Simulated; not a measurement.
Timings for CH7AlSeSi: PBE, CCSD(T) and more

CH7AlSeSi (SMILES [CH3][AlH][SiH2][SeH]) has 11 atoms, and is taken here as neutral and with spin multiplicity 1. A run at the CCSD(T)/def2-TZVPP level (261 basis functions) finished in 2.9 min, on 4 threads of an Arm Neoverse V1. Every run below took under five minutes.

Neighbour distances include: Si–Se 2.29 Å, Al–Si 2.46 Å, Al–C 1.95 Å, Se–H 1.47 Å. Single points, run with an electronic-structure code. Each run used 4 threads of an Arm Neoverse V1.

Method     Basis                       Energy (hartree)  Correlation energy (hartree)  HOMO–LUMO gap (eV)  Dipole (D)  Wall time  Notes
PBE-D4     def2-TZVPP (261 functions)  −2975.13693       –                             3.11                1.77        2.8 s      also forces
r²SCAN-D4  def2-TZVPP (261 functions)  −2975.75268       –                             3.62                1.84        6.0 s      also forces
PBE0-D4    def2-TZVPP (261 functions)  −2975.27771       –                             5.00                –           3.8 s
ωB97M-V    def2-TZVPP (261 functions)  −2975.62940       –                             8.77                1.87        15 s       also forces
ωB97X-V    def2-TZVPP (261 functions)  −2975.52561       –                             9.19                –           10 s
B2PLYP     def2-TZVPP (261 functions)  −2975.18057       –                             –                   –           6.5 s      20 frozen orbitals
MP2        def2-QZVPP (496 functions)  −2973.74650       −0.98792                      –                   –           25 s       20 frozen orbitals
CCSD(T)    def2-TZVPP (261 functions)  −2973.43146       −0.73812                      –                   –           2.9 min    20 frozen orbitals

At the same numerical settings on the same kind of machine, r²SCAN-D4/def2-TZVPP took about 2.1 times as long as PBE-D4/def2-TZVPP, and ωB97M-V/def2-TZVPP about 5.2 times. No ratio to PBE-D4/def2-TZVPP is drawn for the other higher levels, since the runs differ in settings.

The CCSD(T)/def2-TZVPP run was launched with:
    dft run in.yaml --threads 4 --pin off --events-out ev --progress --plain --max-ram 10444MiB

Each time is the wall time of a single run on a host shared with other jobs, which makes it rough. The program was a development build of December 2026, and later builds may differ in speed. Unless noted, its times include a search for a lower state from other starts. Results belong to these settings; their convergence is not shown here.
